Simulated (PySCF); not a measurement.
# C5H6F3N: results and run times by method

C5H6F3N (SMILES [H]N=C1CCC1C(F)(F)F) has 15 atoms, and is taken here as neutral and with spin multiplicity 1. An NMR calculation at the PBE0/6-311G** level (198 basis functions) finished in 27 s in PySCF, on 1 thread of an Arm Neoverse V1.

Neighbour distances include: C–F 1.34 to 1.35 Å, C–N 1.24 Å, C–C 1.51 to 1.54 Å, N–H 1.02 Å. NMR calculations with field gradients, computed with PySCF 2.14.0 (with in-house routines). Settings: density fitting. Hardware for each run: 1 thread of an Arm Neoverse V1.

| Method | Basis | Mean C shielding (ppm) | Mean H shielding (ppm) | HOMO–LUMO gap (eV) | Wall time | Notes |
| --- | --- | --- | --- | --- | --- | --- |
| BP86 | pcSseg-1 (183 functions) | 95.7 | 27.59 | 4.49 | 39 s | also a triplet excitation |
| B97-2 | 6-31++G** (198 functions) | 116.8 | 27.82 | 6.58 | 28 s |  |
| PBE0 | 6-311G** (198 functions) | 107.0 | 27.98 | 7.02 | 27 s |  |

No ratio to BP86/pcSseg-1 is drawn for B97-2/6-31++G** or PBE0/6-311G**, since the runs differ in settings.

Times are wall-clock times, each measured once on a shared host, where other jobs can slow it. Results belong to these settings; their convergence is not shown here.
